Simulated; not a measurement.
# Timings for C4H4BNO2: r²SCAN, CCSD(T) and more

C4H4BNO2 (SMILES Bc1cnc(C=O)o1) has 12 atoms, and is taken here as neutral and with spin multiplicity 1. A run at the CCSD(T)/def2-SVP level (132 basis functions) finished in 60 s, on 2 threads of an Intel Xeon at 2.5 GHz (Skylake/Cascade Lake). Every run below took under five minutes.

Neighbour distances include: C–O 1.20 to 1.38 Å, C–N 1.31 to 1.36 Å, C–C 1.39 to 1.48 Å, B–C 1.52 Å. Single points, run with an electronic-structure code. Hardware for each run: 2 threads of an Intel Xeon at 2.5 GHz (Skylake/Cascade Lake).
- MP2 (def2-TZVPP, 304 functions; 8 frozen orbitals): 30 s; energy −384.13330 hartree, correlation energy −1.36728 hartree
- CCSD(T) (def2-SVP, 132 functions; 8 frozen orbitals): 60 s; energy −383.51120 hartree, correlation energy −1.18945 hartree

No ratio is drawn from the two times, since the runs differ in settings.

Another geometry was used too. Neighbour distances include: C–O 1.20 to 1.35 Å, C–N 1.32 to 1.34 Å, C–C 1.39 to 1.46 Å, B–C 1.53 Å. Single point, run with an electronic-structure code. Settings: def2-SVP (132 functions); no search from other starts. r²SCAN-D4 took 4.8 s on 2 threads of an Intel Xeon at 2.5 GHz (Skylake/Cascade Lake). Result: energy −384.33979 hartree, HOMO–LUMO gap 2.89 eV.

The CCSD(T)/def2-SVP run was launched with `dft run input.yaml --threads 2 --pin off --max-ram 5220MiB --events-out events.jsonl --progress --plain --runs-dir runs`.

Times are wall-clock times, each measured once on a shared host, where other jobs can slow it. The times of the program are those of a development build of December 2026. Unless noted, its times include a search for a lower state from other starts. The results hold for the settings shown, and need not be converged.
